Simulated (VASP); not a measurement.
# AlN (Fm-3m) in VASP: further runs, part 2 of 2

VASP 6.6.1.

## (3) Dielectric tensor, PBE

File INCAR:

```
SYSTEM = AlN
PREC     = Accurate       ! precision mode
ENCUT    = 520            ! plane-wave cutoff, eV
EDIFF    = 1E-8           ! SCF threshold, eV
ISMEAR   = 0              ! smearing method
SIGMA    = 0.01           ! smearing width, eV
LREAL    = .FALSE.        ! projectors in reciprocal space
LASPH    = .TRUE.         ! aspherical terms in the spheres
NELM     = 100            ! most SCF steps
ALGO     = Normal         ! electronic algorithm
ISIF     = 2              ! what is computed and relaxed
LWAVE    = .FALSE.        ! write WAVECAR
LCHARG   = .FALSE.        ! write CHGCAR
GGA      = PE             ! functional
LEPSILON = .TRUE.         ! dielectric tensor by DFPT
```

File KPOINTS:

```
Automatic mesh
0
G
  11 11 11
  0 0 0
```

File POSCAR:

```
AlN
1.0
    0.0000000000      2.0345180000      2.0345180000
    2.0345180000      0.0000000000      2.0345180000
    2.0345180000      2.0345180000      0.0000000000
Al N
1 1
Direct
    0.5000000000      0.5000000000      0.5000000000
    0.0000000000      0.0000000000      0.0000000000
```

Potentials or basis: VASP PAW PBE potentials, release 64 (Al, N).

Command:

```bash
$ cat potpaw_PBE.64/Al/POTCAR potpaw_PBE.64/N/POTCAR > POTCAR
$ mpirun -np 1 vasp_std > vasp.out
```

OUTCAR:

```text
SYSTEM = AlN
   PREC = Accurate
   ENCUT = 520
   EDIFF = 1E-8
   ISMEAR = 0
   LREAL = .FALSE.
   LASPH = .TRUE.
   NELM = 100
   ISIF = 2
   GGA = PE
   LEPSILON = .TRUE.

 ion  position               nearest neighbor table
   1  0.500  0.500  0.500-   2 2.03   2 2.03   2 2.03   2 2.03   2 2.03   2 2.03
   2  0.000  0.000  0.000-   1 2.03   1 2.03   1 2.03   1 2.03   1 2.03   1 2.03

  LATTYP: Found a face centered cubic cell.
 ALAT       =     4.0690360000

  Lattice vectors:

 A1 = (   0.0000000000,   2.0345180000,   2.0345180000)
 A2 = (   2.0345180000,   0.0000000000,   2.0345180000)
 A3 = (   2.0345180000,   2.0345180000,   0.0000000000)

Analysis of symmetry for initial positions (statically):
=====================================================================
 Subroutine PRICEL returns:
 Original cell was already a primitive cell.

 Routine SETGRP: Setting up the symmetry group for a
 face centered cubic supercell.

 Subroutine GETGRP returns: Found 48 space group operations
 (whereof 48 operations were pure point group operations)
 out of a pool of 48 trial point group operations.

The static configuration has the point symmetry O_h .

Analysis of symmetry for dynamics (positions and initial velocities):
=====================================================================
 Subroutine PRICEL returns:
 Original cell was already a primitive cell.

 Routine SETGRP: Setting up the symmetry group for a
 face centered cubic supercell.

 Subroutine GETGRP returns: Found 48 space group operations
 (whereof 48 operations were pure point group operations)
 out of a pool of 48 trial point group operations.

The dynamic configuration has the point symmetry O_h .

 Subroutine INISYM returns: Found 48 space group operations
 (whereof 48 operations are pure point group operations),
 and found     1 'primitive' translations

----------------------------------------------------------------------------------------

                                     Primitive cell

  volume of cell :      16.8428

  direct lattice vectors                    reciprocal lattice vectors
     0.000000000  2.034518000  2.034518000    -0.245758455  0.245758455  0.245758455
     2.034518000  0.000000000  2.034518000     0.245758455 -0.245758455  0.245758455
     2.034518000  2.034518000  0.000000000     0.245758455  0.245758455 -0.245758455

  length of vectors
     2.877242948  2.877242948  2.877242948     0.425666130  0.425666130  0.425666130

  position of ions in fractional coordinates (direct lattice)
     0.500000000  0.500000000  0.500000000
     0.000000000  0.000000000  0.000000000

  ion indices of the primitive-cell ions
   primitive index   ion index
[... 129 lines left out ...]
      4       9.7178      2.00000
      5      15.1241      0.00000
      6      21.8233      0.00000
      7      21.8233      0.00000
      8      21.8233      0.00000
[... 243 lines left out ...]
 k-point    24 :      -0.1818    0.1818    0.0000
  band No.  band energies     occupation
      1      -6.0006      2.00000
      2       5.2644      2.00000
      3       7.2706      2.00000
      4       9.1941      2.00000
      5      17.9719      0.00000
      6      19.5542      0.00000
      7      20.7381      0.00000
      8      22.2128      0.00000

 [... further k-points ...]

  FORCE on cell =-STRESS in cart. coord.  units (eV):
  Direction    XX          YY          ZZ          XY          YZ          ZX
  --------------------------------------------------------------------------------------
  -------------------------------------------------------------------------------------
  Total        0.0010094      0.0010094      0.0010094     -0.0000000     -0.0000000      0.0000000
  in kB        0.0960216      0.0960216      0.0960216     -0.0000000     -0.0000000      0.0000000
  external PRESSURE =       0.0960216 kB  Pullay stress =       0.0000000 kB

 VOLUME and BASIS-vectors are now :
 -----------------------------------------------------------------------------
  energy-cutoff  :      520.00
  volume of cell :       16.84
      direct lattice vectors                 reciprocal lattice vectors
     0.000000000  2.034518000  2.034518000    -0.245758455  0.245758455  0.245758455
     2.034518000  0.000000000  2.034518000     0.245758455 -0.245758455  0.245758455
     2.034518000  2.034518000  0.000000000     0.245758455  0.245758455 -0.245758455

 POSITION                                       TOTAL-FORCE (eV/Angst)
 -----------------------------------------------------------------------------------
      2.03452      2.03452      2.03452         0.000000     -0.000000      0.000000
      0.00000      0.00000      0.00000        -0.000000      0.000000     -0.000000
 -----------------------------------------------------------------------------------
    total drift:                                0.000000     -0.000000     -0.000000

  FREE ENERGIE OF THE ION-ELECTRON SYSTEM (eV)
  ---------------------------------------------------
  free  energy   TOTEN  =       -14.5459328613 eV

  energy  without entropy=      -14.5459328613  energy(sigma->0) =      -14.54593286

 HEAD OF MICROSCOPIC STATIC DIELECTRIC TENSOR (INDEPENDENT PARTICLE, excluding Hartree and local field effects)
 ------------------------------------------------------
           5.331358     0.000000     0.000000
           0.000000     5.331358     0.000000
          -0.000000    -0.000000     5.331358
 ------------------------------------------------------

 Free energy of the ion-electron system (eV)
  ---------------------------------------------------
  ---------------------------------------------------
  free energy    TOTEN  =        -0.21222230 eV

  energy without entropy =       -0.21222230

------------------------ aborting loop because EDIFF is reached ----------------------------------------

--------------------------------------- Ionic step        2  -------------------------------------------

------------------------ aborting loop because EDIFF is reached ----------------------------------------

--------------------------------------- Ionic step        3  -------------------------------------------

 Free energy of the ion-electron system (eV)
  ---------------------------------------------------
  ---------------------------------------------------
  free energy    TOTEN  =        -0.21222229 eV

  energy without entropy =       -0.21222229

------------------------ aborting loop because EDIFF is reached ----------------------------------------

 PIEZOELECTRIC TENSOR FIELD DIRECTION 3  (e Angst)
 -----------------------------------------------------------------------------
     0.00002  0.00000  0.00000           ( -0.00001  0.00000  0.00000)
     0.00000  0.00002  0.00000           (  0.00000 -0.00001  0.00000)
     0.00000 -0.00000 -0.00031           (  0.00000  0.00000 -0.00001)

 PIEZOELECTRIC TENSOR FIELD DIRECTION 3  (C/m^2)
 -----------------------------------------------------------------------------
     0.00002  0.00000  0.00000
     0.00000  0.00002  0.00000
     0.00000 -0.00000 -0.00030

 MACROSCOPIC STATIC DIELECTRIC TENSOR (including local field effects in DFT)
 ------------------------------------------------------
           5.186841    -0.000000     0.000000
          -0.000000     5.186841     0.000000
          -0.000000    -0.000000     5.186841
 ------------------------------------------------------

 PIEZOELECTRIC TENSOR (including local field effects)  for field in x, y, z        (e  Angst)
          XX          YY          ZZ          XY          YZ          ZX
  --------------------------------------------------------------------------------
  x     0.00000     0.00000     0.00000     0.00000     0.00000     0.00000
  y     0.00000     0.00000     0.00000     0.00000     0.00000     0.00000
  z     0.00000     0.00000     0.00000     0.00000     0.00000     0.00000

 PIEZOELECTRIC TENSOR (including local field effects)  for field in x, y, z        (C/m^2)
          XX          YY          ZZ          XY          YZ          ZX
  --------------------------------------------------------------------------------
  x     0.00000     0.00000     0.00000     0.00000     0.00000     0.00000
  y     0.00000     0.00000     0.00000     0.00000     0.00000     0.00000
  z     0.00000     0.00000     0.00000     0.00000     0.00000     0.00000

 BORN EFFECTIVE CHARGES (including local field effects) (in |e|, cummulative output)
 ---------------------------------------------------------------------------------
 ion    1
    1     2.98070     0.00000     0.00000
    2    -0.00000     2.98070     0.00000
    3     0.00000     0.00000     2.98070
 ion    2
    1    -2.98070    -0.00000     0.00000
    2     0.00000    -2.98070     0.00000
    3     0.00000     0.00000    -2.98070
```

Run time: 1.9 min. Hardware: 1 thread of Intel Xeon 8259CL, shared host; peak memory 0.18 GiB.

What came out:

```
Band gap on the k mesh                  : 4.55 eV (least direct gap 5.41 eV)
Electronic dielectric tensor (diagonal) : 5.19
Born charges (mean of the diagonal)     : Al +2.98; N -2.98 e
```

Levels at points of the mesh, in eV from the valence-band top:
| k point | band 1 | band 2 | band 3 | band 4 | band 5 | band 6 | band 7 | band 8 |
| --- | --- | --- | --- | --- | --- | --- | --- | --- |
| (0.00, 0.00, 0.00) | -17.38 | 0.00 | 0.00 | 0.00 | 5.41 | 12.11 | 12.11 | 12.11 |

Electronic dielectric tensor:
```
5.19 0.00 0.00
0.00 5.19 0.00
0.00 0.00 5.19
```

Born effective charge tensors (e):
atom 1, Al
```
2.98 0.00 0.00
0.00 2.98 0.00
0.00 0.00 2.98
```
atom 2, N
```
-2.98  0.00  0.00
 0.00 -2.98  0.00
 0.00  0.00 -2.98
```

Caveat: an odd mesh through Γ misses points on the zone boundary, where band edges can lie.

## (4) Elastic constants, LDA

File INCAR:

```
SYSTEM = AlN
ALGO = Normal
EDIFF = 1E-8
ENCUT = 600
IBRION = 6
ISIF = 3
ISMEAR = 0
LASPH = .TRUE.
LCHARG = .FALSE.
LREAL = .FALSE.
LWAVE = .FALSE.
NBANDS = 11
NELM = 100
NFREE = 2
NSW = 1
POTIM = 0.015
PREC = Accurate
SIGMA = 0.01
```

File KPOINTS:

```
k-points
0
G
  8 8 8
  0 0 0
```

POSCAR is that of step 3.

Potentials or basis: VASP PAW LDA potentials, release 64 (Al, N).

Command:

```bash
$ cat potpaw_LDA.64/Al/POTCAR potpaw_LDA.64/N/POTCAR > POTCAR
$ mpirun -np 1 vasp_std > vasp.out
```

OUTCAR:

```text
SYSTEM = AlN
   EDIFF = 1E-8
   ENCUT = 600
   IBRION = 6
   ISIF = 3
   ISMEAR = 0
   LASPH = .TRUE.
   LREAL = .FALSE.
   NELM = 100
   NFREE = 2
   NSW = 1
   POTIM = 0.015
   PREC = Accurate

 ion  position               nearest neighbor table
   1  0.500  0.500  0.500-   2 2.03   2 2.03   2 2.03   2 2.03   2 2.03   2 2.03
   2  0.000  0.000  0.000-   1 2.03   1 2.03   1 2.03   1 2.03   1 2.03   1 2.03

  LATTYP: Found a face centered cubic cell.
 ALAT       =     4.0690360000

  Lattice vectors:

 A1 = (   0.0000000000,   2.0345180000,   2.0345180000)
 A2 = (   2.0345180000,   0.0000000000,   2.0345180000)
 A3 = (   2.0345180000,   2.0345180000,   0.0000000000)

[... 758 lines left out ...]
          X           Y           Z          XY          YZ          ZX
  --------------------------------------------------------------------------------
  x     0.00000     0.00000     0.00000     0.00000     0.00000     0.00000
  y     0.00000     0.00000     0.00000     0.00000     0.00000     0.00000
  z     0.00000     0.00000     0.00000     0.00000     0.00000     0.00000

 INTERNAL STRAIN TENSOR FOR ION    2 for displacements in x,y,z  (eV/Angst):
          X           Y           Z          XY          YZ          ZX
  --------------------------------------------------------------------------------
  x     0.00000     0.00000     0.00000     0.00000     0.00000     0.00000
  y     0.00000     0.00000     0.00000     0.00000     0.00000     0.00000
  z     0.00000     0.00000     0.00000     0.00000     0.00000     0.00000

 Eigenvectors and eigenvalues of the dynamical matrix
 ----------------------------------------------------

   1 f  =   12.922689 THz    81.195652 2PiTHz  431.054519 cm-1    53.443925 meV
             X         Y         Z           dx          dy          dz
      2.034518  2.034518  2.034518    -0.584496    0.000000    0.000000
      0.000000  0.000000  0.000000     0.811397    0.000000    0.000000
[... 21 lines left out ...]
   6 f/i=    0.000038 THz     0.000237 2PiTHz    0.001259 cm-1     0.000156 meV
             X         Y         Z           dx          dy          dz
      2.034518  2.034518  2.034518     0.000000    0.000000    0.811397
      0.000000  0.000000  0.000000     0.000000    0.000000    0.584496

--------------------------------------------------------------------------------------------------------

 ELASTIC MODULI CONTR FROM IONIC RELAXATION (kBar)
 Direction    XX          YY          ZZ          XY          YZ          ZX
 --------------------------------------------------------------------------------
 XX           0.0000      0.0000      0.0000      0.0000      0.0000      0.0000
 YY           0.0000      0.0000      0.0000      0.0000      0.0000      0.0000
 ZZ           0.0000      0.0000      0.0000      0.0000      0.0000      0.0000
 XY           0.0000      0.0000      0.0000      0.0000      0.0000      0.0000
 YZ           0.0000      0.0000      0.0000      0.0000      0.0000      0.0000
 ZX           0.0000      0.0000      0.0000      0.0000      0.0000      0.0000
 --------------------------------------------------------------------------------

 TOTAL ELASTIC MODULI (kBar)
 Direction    XX          YY          ZZ          XY          YZ          ZX
 --------------------------------------------------------------------------------
 XX        4049.8262   1646.6659   1646.6659      0.0000      0.0000     -0.0000
 YY        1646.6659   4049.8262   1646.6659      0.0000      0.0000     -0.0000
 ZZ        1646.6659   1646.6659   4049.8262      0.0000      0.0000     -0.0000
 XY           0.0000      0.0000      0.0000   3069.4926      0.0000     -0.0000
 YZ           0.0000      0.0000      0.0000      0.0000   3069.4926     -0.0000
 ZX          -0.0000     -0.0000     -0.0000     -0.0000     -0.0000   3069.4926
 --------------------------------------------------------------------------------
```

stdout:

```text
POSCAR found type information on POSCAR AlN
 POSCAR found :  2 types and       2 ions
 scaLAPACK will be used
 LDA part: xc-table for (Slater(with rela. corr.)+CA(PZ))
 , standard interpolation
 POSCAR, INCAR and KPOINTS ok, starting setup
 FFT: planning ... GRIDC
 FFT: planning ... GRID_SOFT
 FFT: planning ... GRID
 WAVECAR not read
 entering main loop
 Found     2 degrees of freedom:
 Adding 6 more for cell shape distortion
 Finite differences POTIM= 0.01500 DOF=   8
 bond charge predicted
 Finite differences progress:
 bond charge predicted
 Finite differences progress:
 bond charge predicted
 Finite differences progress:
 bond charge predicted
 Finite differences progress:
 bond charge predicted
 Finite differences progress:
 bond charge predicted
 Finite differences progress:
 bond charge predicted
 Finite differences progress:
 bond charge predicted
 Finite differences progress:
 bond charge predicted
 Finite differences progress:
 bond charge predicted
 Finite differences progress:
 bond charge predicted
 Finite differences progress:
 bond charge predicted
 Finite differences progress:
 bond charge predicted
 Finite differences progress:
 bond charge predicted
 Finite differences progress:
 bond charge predicted
 Finite differences progress:
 bond charge predicted
 Finite differences progress:
```

Run time: 3.4 min. Hardware: 1 thread of Intel Xeon 8259CL, shared host; peak memory 0.18 GiB.

Results:

```yaml
Elastic_constants_C11_C12_C44: 394, 154, 307 GPa
Voigt_bulk_modulus: 234 GPa
Highest_phonon_frequency_at_Γ_LO-TO_splitting_left_out: 431 cm⁻¹
```

Phonon frequencies in cm⁻¹ (negative: imaginary):
```
              q point        frequencies
(0.000, 0.000, 0.000)  0 0 0 431 431 431
```

Elastic tensor in Voigt notation (GPa, in the Cartesian axes of the cell as first typed):
```
394 154 154   0   0   0
154 394 154   0   0   0
154 154 394   0   0   0
  0   0   0 307   0   0
  0   0   0   0 307   0
  0   0   0   0   0 307
```

Clamped-ion elastic tensor (GPa):
```
394 154 154   0   0   0
154 394 154   0   0   0
154 154 394   0   0   0
  0   0   0 307   0   0
  0   0   0   0 307   0
  0   0   0   0   0 307
```

Note on the elastic constants: the cell is under a tension of 10.5 GPa (a pressure of −10.5 GPa), the mean of the first three numbers on the first "in kB" line of OUTCAR. That line isn't among those quoted here. With IBRION = 6, VASP's tables follow a convention in which the nine constants of the upper-left block (C11, C12, …, C33) lack the cell's pressure, while stability, moduli and sound speeds follow from the slopes of stress against strain, which include it. So 10.5 GPa was taken from those nine, and the others, such as C44, are unchanged. That makes C11 394 GPa in place of 405, and the Voigt bulk modulus 234 GPa in place of 245. The table in the OUTCAR excerpt is as VASP printed it.

Caveat: the cell is under stress, which shifts elastic constants.

## (5) Elastic constants, PBE

File INCAR:

```
PREC = Accurate
ENCUT = 600
EDIFF = 1E-8
ISMEAR = 0
SIGMA = 0.01
LREAL = False
LASPH = True
NELM = 100
ALGO = Normal
ISIF = 3
LWAVE = False
LCHARG = True
GGA = PE
NBANDS = 11
IBRION = 6
NFREE = 2
POTIM = 0.015
NSW = 1
```

File KPOINTS:

```
Automatic mesh
0
Gamma
  8 8 8
```

POSCAR is that of step 4.

Potentials or basis: VASP PAW PBE potentials, release 64 (Al, N).

Command:

```bash
$ cat potpaw_PBE.64/Al/POTCAR potpaw_PBE.64/N/POTCAR > POTCAR
$ mpirun -np 1 vasp_std > vasp.out
```

Run time: 3.5 min. Hardware: 1 thread of Intel Xeon 8259CL, shared host; peak memory 0.19 GiB.

The run converged. Its results:

- Elastic constants C11, C12, C44: 422, 167, 306 GPa
- Voigt bulk modulus: 252 GPa
- Highest phonon frequency at Γ, LO-TO splitting left out: 441 cm⁻¹

Phonon frequencies in cm⁻¹ (negative: imaginary):
```tsv
q point	frequencies
(0.000, 0.000, 0.000)	0 0 0 441 441 441
```

Elastic tensor in Voigt notation (GPa, in the Cartesian axes of the cell as first typed):
```
422 167 167   0   0   0
167 422 167   0   0   0
167 167 422   0   0   0
  0   0   0 306   0   0
  0   0   0   0 306   0
  0   0   0   0   0 306
```

Clamped-ion elastic tensor (GPa):
```
422 167 167   0   0   0
167 422 167   0   0   0
167 167 422   0   0   0
  0   0   0 306   0   0
  0   0   0   0 306   0
  0   0   0   0   0 306
```

Note on the elastic constants: here the cell is under a tension of 0.15 GPa (a pressure of −0.15 GPa), so 0.15 GPa was taken from the nine constants of the upper-left block (C11, C12, …, C33). That makes C11 422 GPa in place of 423.

## (6) The runs side by side

| task | level | potentials or basis | k mesh | cutoff (eV) | ions in elastic constants | gap on the mesh (eV) |
| --- | --- | --- | --- | --- | --- | --- |
| dielectric tensor | LDA | VASP PAW LDA potentials, release 64 (Al, N) | 11 × 11 × 11 | 520 | - | 4.41 |
| dielectric tensor | PBE | VASP PAW PBE potentials, release 64 (Al, N) | 11 × 11 × 11 | 520 | - | 4.55 |
| elastic constants | LDA | VASP PAW LDA potentials, release 64 (Al, N) | 8 × 8 × 8 | 600 | relaxed | - |
| elastic constants | PBE | VASP PAW PBE potentials, release 64 (Al, N) | 8 × 8 × 8 | 600 | relaxed | - |

Alike in all rows: no spin polarisation; cell as given; smearing gaussian 0.01 eV.

Caveats: an odd mesh through Γ misses points on the zone boundary, where band edges can lie (at least some runs); the cell is under stress, which shifts elastic constants (at least some runs).

Total energies depend on the potentials used, so only differences within one code and one set of settings carry meaning.
